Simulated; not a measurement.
# What PBE and CCSD(T) cost for MoN4H6

MoN4H6 has 11 atoms, and is taken here as neutral and with spin multiplicity 1. A run at the CCSD(T)/def2-TZVP level (200 basis functions) took 67 s, on 2 threads of an Intel Xeon 6975P-C (Granite Rapids), building on an earlier run.

Neighbour distances: Mo–N 1.65 to 1.96 Å, N–H 1.02 to 1.03 Å. Single points, run with an electronic-structure code. Settings: def2-TZVP (200 functions); no search from other starts; core potential; started from an earlier run. Each run used 2 threads of an Intel Xeon 6975P-C (Granite Rapids).

| Method | Energy (hartree) | Correlation energy (hartree) | HOMO–LUMO gap (eV) | Dipole (D) | Wall time | Notes |
| --- | --- | --- | --- | --- | --- | --- |
| LDA | −289.12257 | – | 3.96 | – | 1.1 s |  |
| PBE-D4 | −290.82319 | – | 3.95 | – | 2.2 s |  |
| B97M-V | −290.99047 | – | 4.40 | – | 6.0 s |  |
| r²SCAN-D4 | −290.95362 | – | 4.31 | 3.85 | 4.1 s | also forces |
| HF | −288.92895 | – | 11.89 | – | 2.1 s |  |
| B3LYP-D4 | −291.06754 | – | 5.58 | – | 2.6 s |  |
| HSE06-D4 | −290.74481 | – | 5.26 | – | 2.8 s |  |
| ωB97M-V | −290.83026 | – | 9.99 | – | 7.5 s |  |
| PBE-QIDH | −290.63224 | – | – | – | 4.8 s | 4 frozen orbitals |
| RPA@PBE | −290.83735 | −1.98214 | – | – | 6.0 s | 4 frozen orbitals |
| CCSD(T) | −290.33367 | −1.40471 | – | – | 67 s | 4 frozen orbitals |

No ratio to PBE-D4 is drawn for the higher levels, because of different settings or a start from an earlier run.

The CCSD(T) run was launched with `dft run in.yaml --threads 2 --pin off --events-out ev --progress --plain --max-ram 4352MiB`.

Times are wall-clock times, each measured once on a host shared with other jobs, which makes it rough. The program was a development build of December 2026, and later builds may differ in speed. The results hold for the settings shown, and need not be converged.
